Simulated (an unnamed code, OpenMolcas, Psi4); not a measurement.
# Timings for C2H4AlCl: PBE, CCSD(T) and more

C2H4AlCl (SMILES C=[CH][AlH][Cl]) has 8 atoms, and is taken here as neutral and with spin multiplicity 3, which need not be its ground state. A run at the CCSD(T)/def2-SVP level (84 basis functions) finished in 88 s in the unnamed code, on 1 thread of an Arm Neoverse N1.

Neighbour distances include: Al–Cl 2.10 Å, Al–C 1.93 Å, C–C 1.34 Å, Al–H 1.58 Å. Single points, run with the unnamed code. Settings: def2-SVP (84 functions); unrestricted. Each one ran with 1 thread of an Arm Neoverse N1.

| Method | Energy (hartree) | Correlation energy (hartree) | Wall time | Notes |
| --- | --- | --- | --- | --- |
| PBE | −780.41715 | – | 30 s |  |
| revPBE | −780.69689 | – | 26 s |  |
| r²SCAN | −780.76321 | – | 54 s |  |
| HF | −779.14014 | – | 13 s |  |
| B3LYP | −780.89810 | – | 28 s |  |
| PBE0 | −780.49947 | – | 30 s |  |
| ωB97M-V | −780.77341 | – | 4.1 min |  |
| PBE-QIDH | −780.26841 | – | 27 s | 12 frozen orbitals |
| MP2 | −779.55237 | −0.41223 | 14 s | 12 frozen orbitals |
| RPA@PBE0 | −779.78382 | −0.66140 | 40 s | 12 frozen orbitals |
| CCSD(T) | −779.61577 | −0.47563 | 88 s | 12 frozen orbitals |

No ratio to PBE is drawn for the higher levels, because of different settings or searches for a lower state. MP2 gives 87 % of the correlation energy of CCSD(T).

The geometry is the same as above. Single points, run with Psi4 1.11. Settings: def2-SVP (84 functions); unrestricted.

| Method | Energy (hartree) | Correlation energy (hartree) | Dipole (D) | Hardware | Notes |
| --- | --- | --- | --- | --- | --- |
| PBE | −780.41716 | – | 2.75 | 1 thread, Intel Xeon Platinum 8259CL (Cascade Lake) | also forces |
| r²SCAN | −780.76310 | – | 2.79 | 1 thread, Intel Xeon Platinum 8259CL (Cascade Lake) | also forces |
| HF | −779.06630 | – | 2.40 | 1 thread, Intel Xeon Platinum 8259CL (Cascade Lake) | also forces |
| HSE06 | −780.53970 | – | 2.72 | 1 thread, AMD EPYC 7R43 (Zen 3) | also forces |
| B2PLYP | −780.49618 | – | – | 1 thread, AMD EPYC 7R43 (Zen 3) | 12 frozen orbitals; density fitting for correlation |
| MP2 | −779.50461 | −0.43830 | – | 1 thread, Intel Xeon Platinum 8259CL (Cascade Lake) | 12 frozen orbitals |
| MP3 | −779.54655 | −0.48025 | – | 1 thread, AMD EPYC 7R43 (Zen 3) | 12 frozen orbitals |
| CCSD | −779.55908 | −0.49278 | – | 1 thread, Intel Xeon Platinum 8259CL (Cascade Lake) | 12 frozen orbitals |

MP2 gives 89 % of the correlation energy of CCSD. The T1 diagnostic reaches 0.050, so coupled cluster is less dependable here than usual.

The geometry is the same as above. Single points, run with OpenMolcas 26.06. Settings: def2-SVP (84 functions). Hardware for each run: 1 thread of an AMD EPYC 7R43 (Zen 3).

| Method | Energy (hartree) | Dipole (D) | Notes |
| --- | --- | --- | --- |
| PBE | −780.41716 | 2.75 | unrestricted |
| r²SCAN | −780.76320 | 2.79 | unrestricted |
| HF | −779.14014 | 2.32 | unrestricted |
| PBE0 | −780.49948 | 2.72 | unrestricted |
| CCSD(T) | −779.61572 | – | 12 frozen orbitals; restricted open-shell |

The CCSD(T) (unnamed code) run was launched with `dft run molecule.yaml --threads 1 --pin off --max-ram 3480MiB --events-out events.jsonl --progress --plain --runs-dir runs`.

Each time is the wall time of a single run on a host shared with other jobs, which makes it rough. The unnamed code was a development build of December 2026, and later builds may differ in speed. Unless noted, its times include a search for a lower state from other starts. The results hold for the settings shown, and need not be converged.
